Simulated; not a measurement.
# What PBE and CCSD(T) cost for Si2H5O

Si2H5O has 8 atoms, and is taken here with a charge of −1 and with spin multiplicity 1. A run at the CCSD(T)/def2-TZVPPD level (221 basis functions) needed 63 s, on 2 threads of an Intel Xeon Platinum 8259CL (Cascade Lake). Every run below took under five minutes.

Neighbour distances: Si–O 1.62 Å, Si–H 1.53 to 1.56 Å, O–H 1.04 Å. No bond of normal length joins SiH2O and SiH3, which come within 2.19 Å. Single points, computed with an electronic-structure code. Settings: def2-TZVPPD (221 functions). Each run used 2 threads of an Intel Xeon Platinum 8259CL (Cascade Lake).

| Method | Energy (hartree) | Correlation energy (hartree) | HOMO–LUMO gap (eV) | Wall time | Notes |
| --- | --- | --- | --- | --- | --- |
| PBE-D4 | −656.88770 | – | – | 3.8 s |  |
| r²SCAN-D4 | −657.16807 | – | – | 6.0 s |  |
| B3LYP-D4 | −657.32823 | – | – | 4.2 s |  |
| PBE0-D4 | −656.93670 | – | 2.64 | 4.0 s |  |
| ωB97M-V | −657.18689 | – | – | 14 s |  |
| CCSD(T) | −656.24042 | −0.58438 | – | 63 s | 11 frozen orbitals |

With matching settings and hardware, r²SCAN-D4 took about 1.6 times as long as PBE-D4, ωB97M-V about 3.6 times and CCSD(T) about 17 times.

The CCSD(T) run was launched with `dft run in.yaml --threads 2 --pin off --events-out ev --progress --plain --max-ram 4352MiB`.

Each time is the wall time of a single run on a host shared with other jobs, which makes it rough. The program was a development build of December 2026, and later builds may differ in speed. Unless noted, its times include a search for a lower state from other starts. The results hold for the settings shown, and need not be converged.
